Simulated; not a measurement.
# The cost of calculations on CuSn23O48

The system is a supercell of composition CuSn23O48 with a charge of +1 per cell. A run at the HSE06 level (72 atoms, 1×1×1 shifted k mesh) needed 83 s, on one NVIDIA GB200 GPU and 8 threads of an Arm Neoverse V2. Every run below took under five minutes.

Cell: 72 atoms, edges of 9.538, 9.538 and 9.636 Å, angles of 90°, 12.18 Å³ per atom. Single points with forces, populations and analysis of states, computed with an electronic-structure code. Settings: a 1×1×1 shifted k mesh; spin-polarised; symmetry off. Each one ran with one NVIDIA GB200 GPU and 8 threads of an Arm Neoverse V2.

| Method | Basis | Gap (eV) | Largest force (eV/Å) | Net moment (μB) | Wall time |
| --- | --- | --- | --- | --- | --- |
| r²SCAN | PAW, 500 eV | 0.15 | 0.097 | 2.00 | 5.7 s |
| HSE06 | PAW, 420 eV | 0.53 | 2.240 | 2.00 | 83 s |

No ratio is drawn from the two times, since the runs differ in settings.

The HSE06 run was launched with `dft run in.yaml --threads 8 --pin off --max-ram 118750MiB --runs-dir r --events-out ev --progress --plain --backend cuda --devices 0, --max-vram 170GiB`.

Each time is the wall time of a single run on a host shared with other jobs, which makes it rough. Other jobs may have used the GPU too. The program was a development build of December 2026, and later builds may differ in speed. With spin, its times can include a search for a lower state. Gaps lie between the cell's highest filled and lowest empty level on the k mesh. The results hold for the settings shown, and need not be converged.
